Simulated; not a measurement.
# Hg2ZnSb2 at 2 levels of theory: results, times and hardware

The system is a crystal of composition Hg2ZnSb2. A relaxation of cell and atoms at the r²SCAN+rVV10 level (5 atoms, 8×8×8 k mesh) finished in 5.0 min, on 2 threads of an Intel Xeon at 2.5 GHz (Skylake/Cascade Lake). Every run below took under ten minutes.

Starting cell: 5 atoms, space group I4/mmm, edges of 8.954 Å, angles of 155°, 155° and 35.7°, 25.65 Å³ per atom. Relaxation of cell and atoms, computed with an electronic-structure code. Settings: plane waves to 500 eV with PAW; an 8×8×8 k mesh; no spin polarisation. r²SCAN+rVV10 took 5.0 min on 2 threads of an Intel Xeon at 2.5 GHz (Skylake/Cascade Lake). Result: relaxed volume 26.88 Å³/atom, no gap.

Starting cell: 5 atoms, space group I4/mmm, edges of 7.984 Å, angles of 147.2°, 147.2° and 47.1°, 29.83 Å³ per atom. Relaxation of cell and atoms, computed with an electronic-structure code. Settings: plane waves to 420 eV with PAW; a 6×6×6 k mesh; no spin polarisation. PBEsol took 3.2 min on 2 threads of an Intel Xeon at 2.5 GHz (Skylake/Cascade Lake). Result: relaxed volume 25.65 Å³/atom, no gap.

The r²SCAN+rVV10 run was launched with `dft run input.yaml --threads 2 --pin off --max-ram 2211MiB --backend cpu --events-out ev --progress --plain --runs-dir out`.

Each time is the wall time of a single run on a host shared with other jobs, which makes it rough. The times of the program are those of a development build of December 2026. Results belong to these settings; their convergence is not shown here.
